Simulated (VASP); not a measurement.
The cost of calculations on MnNF3

The system is a crystal of composition MnNF3. A run at the r²SCAN+U level (5 atoms, 4×4×4 k mesh) needed 2.6 min in VASP, with 1 MPI rank on an AMD EPYC (Zen 5). Every run below took under five minutes.

Cell: 5 atoms, space group Pm-3m, edges of 3.983 Å, angles of 90°, 12.64 Å³ per atom. Single points with populations, run with VASP 6.6.1. Settings: spin-polarised.

Method    Basis                      k mesh  Gap (eV)  Pressure (GPa)  Net moment (μB)  Wall time  Hardware                      Notes
PBE+U     PAW (F, Mn_pv, N), 600 eV  7×7×7   none      0.2             4.28             97 s       1 MPI rank, Intel Xeon        U = 4 eV on Mn
r²SCAN+U  PAW (F, Mn_pv, N), 520 eV  4×4×4   none      −1.1            4.38             2.6 min    1 MPI rank, AMD EPYC (Zen 5)  U = 6 eV on Mn

No ratio is drawn from the two times, since the runs differ in hardware and settings. The time of r²SCAN+U includes a first step with PBE, which took 55 s.

Each step of the r²SCAN+U run was launched with:
    mpirun -np 1 vasp_std > vasp.out

Times are wall-clock times, each measured once on a host shared with other jobs, which makes it rough. Results belong to these settings; their convergence is not shown here.
